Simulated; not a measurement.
# The cost of calculations on CH7GeN

CH7GeN (SMILES [CH3][GeH2][NH2]) has 10 atoms, and is taken here as neutral and with spin multiplicity 3, which need not be its ground state. A run at the PBE0/def2-TZVPD level (191 basis functions) needed 12 s, on 2 threads of an Arm Neoverse V1.

Neighbour distances include: Ge–N 1.87 Å, Ge–C 1.95 Å, Ge–H 1.54 to 1.55 Å, N–H 1.02 Å. Single point, run with an electronic-structure code. Settings: def2-TZVPD (191 functions); unrestricted. PBE0 took 12 s on 2 threads of an Arm Neoverse V1. Result: energy −2173.53855 hartree.

Another geometry was used too. Neighbour distances include: Ge–N 1.82 Å, Ge–C 1.96 Å, Ge–H 1.50 to 1.52 Å, N–H 1.01 Å. Single point, run with an electronic-structure code. Settings: def2-SVP (95 functions); unrestricted; no search from other starts. r²SCAN-D4 took 3.9 s on 2 threads of an Arm Neoverse V1. Result: energy −2173.46079 hartree.

The PBE0/def2-TZVPD run was launched with `dft run input.yaml --threads 2 --pin off --max-ram 4350MiB --events-out events.jsonl --progress --plain --runs-dir runs`.

Times are wall-clock times, each measured once on a shared host, where other jobs can slow it. The program was a development build of December 2026, and later builds may differ in speed. Unless noted, its times include a search for a lower state from other starts. The results hold for the settings shown, and need not be converged.
